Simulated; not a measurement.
# How long does RPA@PBE take for Pt3Au?

Pt3Au has 4 atoms, and is taken here as neutral and with spin multiplicity 2. A run at the RPA@PBE/def2-TZVP level (160 basis functions) finished in 10 s, on 4 threads of an Arm Neoverse V1, building on an earlier run.

Neighbour distances: Pt–Au 2.75 Å, Pt–Pt 2.60 Å. Single points, run with an electronic-structure code. Settings: def2-TZVP (160 functions); unrestricted; no search from other starts; core potential; started from an earlier run. Hardware for each run: 4 threads of an Arm Neoverse V1.

| Method | Energy (hartree) | Correlation energy (hartree) | Dipole (D) | Wall time | Notes |
| --- | --- | --- | --- | --- | --- |
| LDA | −493.12116 | – | – | 2.5 s |  |
| PBE-D4 | −493.99757 | – | 0.58 | 6.5 s | also forces |
| r²SCAN-D4 | −494.01009 | – | – | 34 s |  |
| HSE06-D4 | −493.75931 | – | – | 7.5 s |  |
| PBE0-D4 | −493.75983 | – | – | 12 s |  |
| ωB97M-V | −493.40327 | – | – | 89 s |  |
| MP2 | −491.80080 | −1.77256 | – | 7.5 s | no frozen orbitals |
| RPA@PBE | −492.17755 | −2.27923 | – | 10 s | no frozen orbitals |

No ratio to PBE-D4 is drawn for the higher levels, since the runs differ in settings. ⟨S²⟩ of the unrestricted determinant reaches 1.21, against 0.75 for a pure spin state.

The RPA@PBE run was launched with `dft run in.yaml --threads 4 --pin off --events-out ev --progress --plain --max-ram 3916MiB`.

Times are wall-clock times, each measured once on a shared host, where other jobs can slow it. The times of the program are those of a development build of December 2026. The results hold for the settings shown, and need not be converged.
